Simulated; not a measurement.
# What PBE and CCSDT(Q) cost for TiN2

TiN2 has 3 atoms, and is taken here as neutral and with spin multiplicity 1. A run at the CCSDT(Q)/def2-TZVPP level (126 basis functions) finished in 2.2 min, on one NVIDIA H100 GPU and 2 threads of an AMD EPYC 7R13 (Zen 3). Every run below took under five minutes.

Neighbour distances: Ti–N 1.97 Å, N–N 1.18 Å. Single points, run with an electronic-structure code.

| Method | Basis | Energy (hartree) | Correlation energy (hartree) | Dipole (D) | Wall time | Hardware | Notes |
| --- | --- | --- | --- | --- | --- | --- | --- |
| PBE | def2-TZVPP (126 functions) | −958.59215 | – | – | 22 s | 1 × NVIDIA H100 + 2 threads, AMD EPYC 7R13 (Zen 3) | unrestricted |
| r²SCAN | def2-TZVPP (126 functions) | −958.83766 | – | 4.17 | 28 s | 1 × NVIDIA H100 + 2 threads, AMD EPYC 7R13 (Zen 3) | unrestricted; also forces |
| HF | def2-TZVPP (126 functions) | −957.32045 | – | – | 85 s | 1 thread, AMD EPYC 7R13 (Zen 3) | unrestricted |
| B3LYP | def2-TZVPP (126 functions) | −958.93810 | – | – | 59 s | 1 × NVIDIA H100 + 2 threads, AMD EPYC 7R13 (Zen 3) | unrestricted |
| BHLYP | def2-TZVPP (126 functions) | −958.82450 | – | – | 26 s | 1 × NVIDIA H100 + 2 threads, AMD EPYC 7R13 (Zen 3) | unrestricted |
| ωB97M-V | def2-TZVPP (126 functions) | −958.83369 | – | 3.02 | 75 s | 1 × NVIDIA H100 + 2 threads, AMD EPYC 7R13 (Zen 3) | unrestricted; also forces |
| B2PLYP | def2-TZVPP (126 functions) | −958.58442 | – | – | 45 s | 1 × NVIDIA H100 + 2 threads, AMD EPYC 7R13 (Zen 3) | 11 frozen orbitals; unrestricted |
| RPA@PBE | def2-TZVPP (126 functions) | −958.00698 | −0.80652 | – | 32 s | 1 × NVIDIA H100 + 2 threads, AMD EPYC 7R13 (Zen 3) | 11 frozen orbitals; unrestricted |
| CCSD(T) | def2-SVP (59 functions) | −957.62291 | −0.63926 | – | 11 s | 1 thread, Arm Neoverse V1 | 7 frozen orbitals; also forces |
| CCSDT(Q) | def2-TZVPP (126 functions) | −957.80215 | −0.56820 | – | 2.2 min | 1 × NVIDIA H100 + 2 threads, AMD EPYC 7R13 (Zen 3) | 11 frozen orbitals |

No ratio to PBE/def2-TZVPP is drawn for the higher levels, because of different hardware or settings or searches for a lower state. ⟨S²⟩ of the unrestricted determinant reaches 1.72, against 0.00 for a pure spin state. The T1 diagnostic reaches 0.060, so coupled cluster is less dependable here than usual.

The CCSDT(Q)/def2-TZVPP run was launched with `dft run in.yaml --threads 2 --pin off --events-out ev --progress --plain --max-ram 24576MiB --backend cuda --devices 0, --max-vram 18GiB`.

Each time is the wall time of a single run on a shared host, where other jobs can slow it. Other jobs may have used the GPU too. The times of the program are those of a development build of December 2026. Unless noted, its times include a search for a lower state from other starts. Results belong to these settings; their convergence is not shown here.
